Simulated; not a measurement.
# The cost of calculations on CH7OSbSi

CH7OSbSi (SMILES [CH3][SbH][O][SiH3]) has 11 atoms, and is taken here as neutral and with spin multiplicity 1. A run at the r²SCAN-D4/def2-SVP level (107 basis functions) needed 2.1 s, on 2 threads of an Arm Neoverse V1. Every run below took under ten seconds.

Neighbour distances include: Sb–O 1.98 Å, C–Sb 2.17 Å, Si–O 1.61 Å, Sb–H 1.72 Å. Single points, computed with an electronic-structure code. Hardware for each run: 2 threads of an Arm Neoverse V1.

| Method | Basis | Energy (hartree) | Wall time | Notes |
| --- | --- | --- | --- | --- |
| r²SCAN-D4 | def2-SVP (107 functions) | −647.11895 | 2.1 s | no search from other starts; core potential |
| HF | STO-3G (53 functions) | −6652.30150 | 0.42 s |  |

No ratio is drawn from the two times, since the runs differ in settings.

The r²SCAN-D4/def2-SVP run was launched with `dft run input.yaml --threads 2 --pin off --max-ram 4350MiB --events-out events.jsonl --progress --plain --runs-dir runs`.

Each time is the wall time of a single run on a host shared with other jobs, which makes it rough. The times of the program are those of a development build of December 2026. Unless noted, its times include a search for a lower state from other starts. The results hold for the settings shown, and need not be converged.
